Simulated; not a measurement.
# C6H6ClF: results and run times by method

C6H6ClF (SMILES FC1C=CC(Cl)C=C1) has 14 atoms, and is taken here as neutral and with spin multiplicity 1. A run at the CCSD(T)/def2-SVP level (146 basis functions) finished in 28 s, on 4 threads of an Arm Neoverse V2. Every run below took under a minute.

Neighbour distances: C–Cl 1.85 Å, C–F 1.41 Å, C–C 1.35 to 1.50 Å, C–H 1.10 to 1.12 Å. Single points, run with an electronic-structure code. Hardware for each run: 4 threads of an Arm Neoverse V2.
- MP2 (def2-TZVPP, 343 functions; 12 frozen orbitals): 11 s; energy −791.13026 hartree, correlation energy −1.39154 hartree
- CCSD(T) (def2-SVP, 146 functions; 12 frozen orbitals): 28 s; energy −790.40722 hartree, correlation energy −1.20632 hartree

No ratio is drawn from the two times, since the runs differ in settings.

Another geometry was used too. Neighbour distances: C–Cl 1.82 Å, C–F 1.39 Å, C–C 1.32 to 1.50 Å, C–H 1.08 to 1.10 Å. Single point, computed with an electronic-structure code. Settings: def2-SVP (146 functions); no search from other starts. r²SCAN-D4 took 1.8 s on 4 threads of an Arm Neoverse V2. Result: energy −791.64862 hartree.

The CCSD(T)/def2-SVP run was launched with `dft run input.yaml --threads 4 --pin off --max-ram 7830MiB --events-out events.jsonl --progress --plain --runs-dir runs`.

Times are wall-clock times, each measured once on a host shared with other jobs, which makes it rough. The times of the program are those of a development build of December 2026. Unless noted, its times include a search for a lower state from other starts. Results belong to these settings; their convergence is not shown here.
